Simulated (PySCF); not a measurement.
# The cost of calculations on MgHF

The system is MgHF in a periodic box. A run at the G₀W₀@PBE0 level (3 atoms, 1×1×1 k mesh) needed 12 s in PySCF, on 2 threads of an Intel Xeon at 2.7 GHz, building on an earlier run. Every run below took under a minute.

Cell: 3 atoms, edges of 12.000, 11.000 and 11.000 Å, angles of 90°. Single points, computed with PySCF 2.14.0. Settings: Gaussian basis pob-tzvp-rev2 (all-electron); a 1×1×1 k mesh; no spin polarisation; integrals read from an earlier run. Hardware for each run: 2 threads of an Intel Xeon at 2.7 GHz.
- RPA@PBE (2 frozen bands; time includes a second solve with a finite-size correction): 10 s; correlation energy −4.384 eV/atom
- G₀W₀@PBE0 (2 frozen bands): 12 s; gap 14.20 eV

No ratio is drawn from the two times, because of a start from an earlier run. The 14.20 eV of G₀W₀@PBE0 is a quasiparticle gap; its starting point has 8.99 eV.

The G₀W₀@PBE0 run was launched with `OMP_NUM_THREADS=2 python -u run.py > log`.

Times are wall-clock times, each measured once on a host shared with other jobs, which makes it rough. Gaps lie between the cell's highest filled and lowest empty level on the k mesh. The results hold for the settings shown, and need not be converged.
